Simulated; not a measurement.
# GaSiH3O at 2 levels of theory: results, times and hardware

GaSiH3O (SMILES [O]1[SiH2][GaH]1) has 6 atoms, and is taken here as neutral and with spin multiplicity 3, which need not be its ground state. A run at the MP2/def2-TZVPP level (163 basis functions) needed 17 s, on 2 threads of an Intel Xeon at 2.6 GHz. Every run below took under a minute.

Neighbour distances include: Ga–Si 2.27 Å, Ga–O 1.91 Å, Si–O 1.64 Å, Ga–H 1.55 Å. Single points, computed with an electronic-structure code. Hardware for each run: 2 threads of an Intel Xeon at 2.6 GHz.

| Method | Basis | Energy (hartree) | Correlation energy (hartree) | Dipole (D) | Wall time | Notes |
| --- | --- | --- | --- | --- | --- | --- |
| PBE | cc-pVDZ (74 functions) | −2290.70619 | – | 2.44 | 5.5 s | restricted open-shell; also forces |
| MP2 | def2-TZVPP (163 functions) | −2289.63036 | −0.88351 | – | 17 s | no frozen orbitals; unrestricted |

No cost ratio is given, since the runs differ in settings.

The MP2/def2-TZVPP run was launched with `dft run in.yaml --threads 2 --pin off --events-out ev --progress --plain --max-ram 4352MiB`.

Each time is the wall time of a single run on a host shared with other jobs, which makes it rough. The times of the program are those of a development build of December 2026. Unless noted, its times include a search for a lower state from other starts. The results hold for the settings shown, and need not be converged.
